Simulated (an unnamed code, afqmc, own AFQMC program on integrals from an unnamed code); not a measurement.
The cost of calculations on CH3FOSW

CH3FOSW has 8 atoms, and is taken here with a charge of +1 and with spin multiplicity 2. A run at the CCSD(T)/def2-QZVPP level (412 basis functions) took 3.9 min in the unnamed code, on one NVIDIA H100 GPU and 1 thread of an AMD EPYC 7R13 (Zen 3).

Neighbour distances include: W–S 2.13 Å, W–F 1.87 Å, W–O 1.69 Å, W–C 2.09 Å. The geometry need not be a minimum. Single points, computed with the unnamed code. Settings: unrestricted; core potential. Each run used one NVIDIA H100 GPU and 1 thread of an AMD EPYC 7R13 (Zen 3).

Method   Basis                       Energy (hartree)  Correlation energy (hartree)  Wall time  Notes
PBE      def2-TZVP (188 functions)   −679.84923        –                             7.5 s
r²SCAN   def2-TZVP (188 functions)   −680.10489        –                             7.0 s
B3LYP    def2-TZVP (188 functions)   −680.22130        –                             7.0 s
PBE0     def2-TZVP (188 functions)   −679.80215        –                             7.0 s
ωB97M-V  def2-TZVP (188 functions)   −679.98480        –                             11 s
B2PLYP   def2-TZVP (188 functions)   −679.72571        –                             9.5 s      12 frozen orbitals
CCSD(T)  def2-TZVPP (233 functions)  −678.85673        −1.11291                      22 s       12 frozen orbitals
CCSD(T)  def2-QZVPP (412 functions)  −678.94956        −1.18274                      3.9 min    12 frozen orbitals

No ratio to PBE/def2-TZVP is drawn for the higher levels, because of different settings or searches for a lower state. ⟨S²⟩ of the unrestricted determinant reaches 1.04, against 0.75 for a pure spin state.

The geometry is the same as above. Single point, computed with afqmc (an in-house AFQMC program). Settings: def2-SVP (107 functions); unrestricted; 31 correlated electrons; integrals made beforehand. AFQMC/CISD (phaseless, with the CISD trial state; statistical error 0.63 millihartree) result: energy −678.19750 hartree.

The CCSD(T)/def2-QZVPP run was launched with:
    dft run in.yaml --threads 1 --pin off --events-out ev --progress --plain --max-ram 24576MiB --backend cuda --devices 0, --max-vram 18GiB

Times are wall-clock times, each measured once on a shared host, where other jobs can slow it. Other jobs may have used the GPU too. The times of the unnamed code are those of a development build of December 2026. Unless noted, its times include a search for a lower state from other starts. Results belong to these settings; their convergence is not shown here.
